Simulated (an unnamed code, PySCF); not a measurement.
# Timings for C3H10Si3: r²SCAN and more

C3H10Si3 (SMILES CC#C[SiH]([SiH3])[SiH3]) has 16 atoms, and is taken here as neutral and with spin multiplicity 1.

Neighbour distances include: Si–Si 2.32 Å, Si–C 1.85 Å, C–C 1.21 to 1.45 Å, Si–H 1.46 to 1.48 Å. Single points, run with the unnamed code. Hardware for each run: 4 threads of an Arm Neoverse V1.

| Method | Basis | Energy (hartree) | Wall time | Notes |
| --- | --- | --- | --- | --- |
| r²SCAN-D4 | def2-SVP (146 functions) | −988.23300 | 2.0 s | no search from other starts |
| HF | STO-3G (52 functions) | −974.82319 | 0.18 s |  |

No cost ratio is given, since the runs differ in settings.

Another geometry was used too. Neighbour distances include: Si–Si 2.35 Å, Si–C 1.83 Å, C–C 1.22 to 1.45 Å, Si–H 1.50 Å. NMR calculation, run with PySCF 2.14.0 (with in-house routines). Settings: pcSseg-1 (173 functions); density fitting; ωB97X-D. Result: mean C shielding 117.5 ppm, mean H shielding 28.25 ppm, HOMO–LUMO gap 10.59 eV.

The r²SCAN-D4/def2-SVP run was launched with `dft run input.yaml --threads 4 --pin off --max-ram 7830MiB --events-out events.jsonl --progress --plain --runs-dir runs`.

Each time is the wall time of a single run on a shared host, where other jobs can slow it. The unnamed code was a development build of December 2026, and later builds may differ in speed. Unless noted, its times include a search for a lower state from other starts. The results hold for the settings shown, and need not be converged.
